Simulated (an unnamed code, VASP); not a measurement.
Timings for YSn3: PBE, HSE06 and more

The system is a crystal of composition YSn3. A run at the HSE06 level (4 atoms, 6×6×6 k mesh) took 2.0 min in the unnamed code, on 2 threads of an Arm Neoverse V1.

Cell: 4 atoms, space group Pm-3m, edges of 4.725 Å, angles of 90°, 26.38 Å³ per atom. Single points with forces and stress, computed with the unnamed code. Settings: no spin polarisation. Each run used 2 threads of an Arm Neoverse V1.

Method  Basis        k mesh  Gap (eV)  Pressure (GPa)  Wall time  Notes
PBE     PAW, 420 eV  8×8×8   none      0.0             3.3 s
r²SCAN  PAW, 500 eV  8×8×8   none      −1.1            12 s       also populations and fields on a grid
HSE06   PAW, 420 eV  6×6×6   none      −1.3            2.0 min    also populations and fields on a grid

No ratio to PBE is drawn for r²SCAN or HSE06, since the runs differ in settings.

Starting cell: 4 atoms, space group Pm-3m, edges of 4.666 Å, angles of 90°, 25.40 Å³ per atom. Relaxations of cell and atoms, computed with VASP 6.6.1. Settings: plane waves to 600 eV with PAW (Sn_d, Y_sv); no spin polarisation.

Method  k mesh    Relaxed volume (Å³/atom)  Gap (eV)
PBEsol  10×10×10  25.08                     none
r²SCAN  5×5×5     26.01                     none

The HSE06 run was launched with:
    dft run input.yaml --threads 2 --pin off --max-ram 2662MiB --backend cpu --events-out ev --progress --plain --runs-dir out

Each time is the wall time of a single run on a host shared with other jobs, which makes it rough. The times of the unnamed code are those of a development build of December 2026. The results hold for the settings shown, and need not be converged.
